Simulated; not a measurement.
C26H12F6O6 at 2 levels of theory: results, times and hardware

C26H12F6O6 has 50 atoms, and is taken here with a charge of −1 and with spin multiplicity 2. A run at the PBE0-D4/def2-SVP level (592 basis functions) took 17 s, on one NVIDIA H100 GPU and 2 threads of an AMD EPYC 7R13 (Zen 3). Every run below took under a minute.

Neighbour distances: C–F 1.34 Å, C–O 1.36 Å, C–C 1.37 to 1.49 Å, C–H 1.09 Å. Single points, run with an electronic-structure code. Settings: def2-SVP (592 functions); unrestricted; no search from other starts; density fitting. Hardware for each run: one NVIDIA H100 GPU and 2 threads of an AMD EPYC 7R13 (Zen 3).

Method   Energy (hartree)  Wall time  Notes
PBE-D4   −2044.74375       16 s       started from an earlier run
PBE0-D4  −2044.76149       17 s

No ratio is drawn from the two times, since the runs differ in settings. The highest filled level lies above zero in at least one run, where the extra charge is then held only by the finite basis. A busy host probably lengthened the run of PBE-D4.

The PBE0-D4 run was launched with:
    dft run in.yaml --threads 2 --pin off --events-out ev --progress --plain --max-ram 32768MiB --backend cuda --devices 0, --max-vram 18GiB

Times are wall-clock times, each measured once on a shared host, where other jobs can slow it. Other jobs may have used the GPU too. The times of the program are those of a development build of December 2026. Results belong to these settings; their convergence is not shown here.
